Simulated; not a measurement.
# How long does CCSD(T) take for C6H3FSi?

C6H3FSi (SMILES C#C[Si](F)(C#C)C#C) has 11 atoms, and is taken here as neutral and with spin multiplicity 1. A run at the CCSD(T)/def2-TZVPP level (301 basis functions) needed 5.6 min, on 4 threads of an AMD EPYC 9R45 (Zen 5). Every run below took under ten minutes.

Neighbour distances: Si–F 1.59 Å, Si–C 1.81 Å, C–C 1.21 Å, C–H 1.07 Å. Single points, computed with an electronic-structure code. Each one ran with 4 threads of an AMD EPYC 9R45 (Zen 5).

| Method | Basis | Energy (hartree) | Correlation energy (hartree) | HOMO–LUMO gap (eV) | Dipole (D) | Wall time | Notes |
| --- | --- | --- | --- | --- | --- | --- | --- |
| LDA | def2-TZVPP (301 functions) | −615.88400 | – | 4.80 | – | 1.0 s |  |
| BLYP-D4 | def2-TZVPP (301 functions) | −619.76032 | – | 4.86 | – | 1.5 s |  |
| B97M-V | def2-TZVPP (301 functions) | −619.71911 | – | 5.35 | – | 4.4 s |  |
| r²SCAN-D4 | def2-TZVPP (301 functions) | −619.61128 | – | 5.32 | 2.07 | 2.7 s | also forces |
| BHLYP-D4 | def2-TZVPP (301 functions) | −619.65778 | – | 9.02 | – | 2.0 s |  |
| HSE06-D4 | def2-TZVPP (301 functions) | −619.28880 | – | 6.19 | – | 2.2 s |  |
| PBE0-D4 | def2-TZVPP (301 functions) | −619.31260 | – | 6.97 | – | 1.9 s |  |
| PBE-QIDH | def2-TZVPP (301 functions) | −619.17202 | – | – | – | 3.8 s | 12 frozen orbitals |
| MP2 | def2-QZVPP (559 functions) | −618.74763 | −1.33260 | – | – | 15 s | 12 frozen orbitals |
| RPA@PBE | def2-TZVPP (301 functions) | −619.25548 | −1.94234 | – | – | 3.4 s | 12 frozen orbitals |
| CCSD(T) | def2-TZVPP (301 functions) | −618.72020 | −1.32797 | – | – | 5.6 min | 12 frozen orbitals |

At the same numerical settings on the same kind of machine, PBE-QIDH/def2-TZVPP took about 3.8 times as long as LDA/def2-TZVPP, RPA@PBE/def2-TZVPP about 3.4 times and CCSD(T)/def2-TZVPP about 330 times. No ratio to LDA/def2-TZVPP is drawn for r²SCAN-D4/def2-TZVPP or MP2/def2-QZVPP, since the runs differ in settings.

The CCSD(T)/def2-TZVPP run was launched with `dft run in.yaml --threads 4 --pin off --events-out ev --progress --plain --max-ram 11315MiB`.

Each time is the wall time of a single run on a shared host, where other jobs can slow it. The times of the program are those of a development build of December 2026. Unless noted, its times include a search for a lower state from other starts. The results hold for the settings shown, and need not be converged.
